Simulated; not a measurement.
# C3H8BP: results and run times by method

C3H8BP (SMILES CC#C[BH2-][PH3+]) has 13 atoms, and is taken here as neutral and with spin multiplicity 1. A run at the r²SCAN-D4/def2-SVP level (114 basis functions) needed 2.0 s, on 2 threads of an Intel Xeon at 2.7 GHz.

Neighbour distances include: B–P 1.93 Å, C–C 1.20 to 1.45 Å, B–C 1.56 Å, P–H 1.38 to 1.39 Å. Single points, computed with an electronic-structure code. Hardware for each run: 2 threads of an Intel Xeon at 2.7 GHz.

| Method | Basis | Energy (hartree) | Wall time | Notes |
| --- | --- | --- | --- | --- |
| r²SCAN-D4 | def2-SVP (114 functions) | −484.92736 | 2.0 s | no search from other starts |
| HF | STO-3G (37 functions) | −478.07923 | 0.27 s |  |

No cost ratio is given, since the runs differ in settings.

The r²SCAN-D4/def2-SVP run was launched with `dft run input.yaml --threads 2 --pin off --max-ram 4350MiB --events-out events.jsonl --progress --plain --runs-dir runs`.

Each time is the wall time of a single run on a host shared with other jobs, which makes it rough. The times of the program are those of a development build of December 2026. Unless noted, its times include a search for a lower state from other starts. Results belong to these settings; their convergence is not shown here.
